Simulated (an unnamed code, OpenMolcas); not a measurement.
# How long does full CI take for CHF2?

CHF2 (SMILES F[CH]F) has 4 atoms, and is taken here as neutral and with spin multiplicity 4, which need not be its ground state. A run at the full CI/STO-3G level (16 basis functions) finished in 1.7 s in the unnamed code, on 1 thread of an Arm Neoverse V1.

Neighbour distances: C–F 1.32 Å, C–H 1.09 Å. Single points, run with the unnamed code. Settings: STO-3G (16 functions); unrestricted. Each one ran with 1 thread of an Arm Neoverse V1.

| Method | Energy (hartree) | Correlation energy (hartree) | Wall time | Notes |
| --- | --- | --- | --- | --- |
| PBE | −234.20353 | – | 17 s |  |
| SVWN5 | −232.77219 | – | 7.8 s |  |
| r²SCAN | −234.37569 | – | 29 s |  |
| HF | −233.53498 | – | 0.24 s |  |
| HSE06 | −234.23113 | – | 3.3 s |  |
| PBE0 | −234.23979 | – | 2.3 s |  |
| ωB97M-V | −234.43250 | – | 19 s |  |
| B2PLYP | −234.15674 | – | 2.0 s | 3 frozen orbitals |
| MP2 | −233.57820 | −0.04322 | 0.24 s | 3 frozen orbitals |
| RPA@PBE | −233.68400 | −0.26431 | 24 s | 3 frozen orbitals |
| CCSD(T) | −233.59965 | −0.06467 | 0.50 s | 3 frozen orbitals |
| full CI | −233.60244 | – | 1.7 s | 3 frozen orbitals |

No ratio to PBE is drawn for the higher levels, because of different settings or searches for a lower state. MP2 gives 67 % of the correlation energy of CCSD(T).

The geometry is the same as above. Single points, run with OpenMolcas 26.06. Settings: STO-3G (16 functions); unrestricted. Each run used 1 thread of an Intel Xeon Platinum 8488C (Sapphire Rapids).

| Method | Energy (hartree) | Dipole (D) |
| --- | --- | --- |
| PBE | −234.20353 | 0.48 |
| r²SCAN | −234.37561 | 0.31 |
| HF | −233.53497 | 2.05 |
| B3LYP | −234.40751 | 0.08 |

The full CI run was launched with `dft run in.yaml --threads 1 --pin off --max-ram 2610MiB --events-out events.jsonl --progress --plain --runs-dir runs`.

Each time is the wall time of a single run on a shared host, where other jobs can slow it. The times of the unnamed code are those of a development build of December 2026. Unless noted, its times include a search for a lower state from other starts. Results belong to these settings; their convergence is not shown here.
